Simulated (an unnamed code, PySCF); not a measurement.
# Timings for C5H4F2: r²SCAN, CCSD(T) and more

C5H4F2 (SMILES FC1=CC(F)C=C1) has 11 atoms, and is taken here as neutral and with spin multiplicity 1. A run at the CCSD(T)/def2-SVP level (118 basis functions) needed 28 s in the unnamed code, on 2 threads of an Intel Xeon at 2.7 GHz.

Neighbour distances: C–F 1.33 to 1.38 Å, C–C 1.34 to 1.52 Å, C–H 1.09 to 1.11 Å. Single points, run with the unnamed code. Hardware for each run: 2 threads of an Intel Xeon at 2.7 GHz.

| Method | Basis | Energy (hartree) | Correlation energy (hartree) | Wall time | Notes |
| --- | --- | --- | --- | --- | --- |
| MP2 | def2-TZVPP (273 functions) | −391.92120 | −1.27561 | 14 s | 7 frozen orbitals |
| CCSD(T) | def2-SVP (118 functions) | −391.26596 | −1.08504 | 28 s | 7 frozen orbitals |

No cost ratio is given, since the runs differ in settings.

Another geometry was used too. Neighbour distances: C–F 1.33 to 1.37 Å, C–C 1.33 to 1.51 Å, C–H 1.07 to 1.10 Å. TDDFT calculation with polarisability, computed with PySCF 2.14.0 (with in-house routines). Settings: pcJ-1 (229 functions); density fitting; continuum solvent, tetrahydrofuran; LC-ωPBE (6 singlets and 2 triplets; Tamm–Dancoff). Result: lowest singlet excitation 5.09 eV, HOMO–LUMO gap 10.37 eV.

Neighbour distances: C–F 1.33 to 1.37 Å, C–C 1.33 to 1.51 Å, C–H 1.07 to 1.10 Å. Single point, computed with the unnamed code. Settings: def2-SVP (118 functions); no search from other starts. r²SCAN-D4 took 2.4 s on 2 threads of an Intel Xeon at 2.7 GHz. Result: energy −392.06785 hartree.

The CCSD(T)/def2-SVP run was launched with `dft run input.yaml --threads 2 --pin off --max-ram 4350MiB --events-out events.jsonl --progress --plain --runs-dir runs`.

Each time is the wall time of a single run on a host shared with other jobs, which makes it rough. The unnamed code was a development build of December 2026, and later builds may differ in speed. Unless noted, its times include a search for a lower state from other starts. Results belong to these settings; their convergence is not shown here.
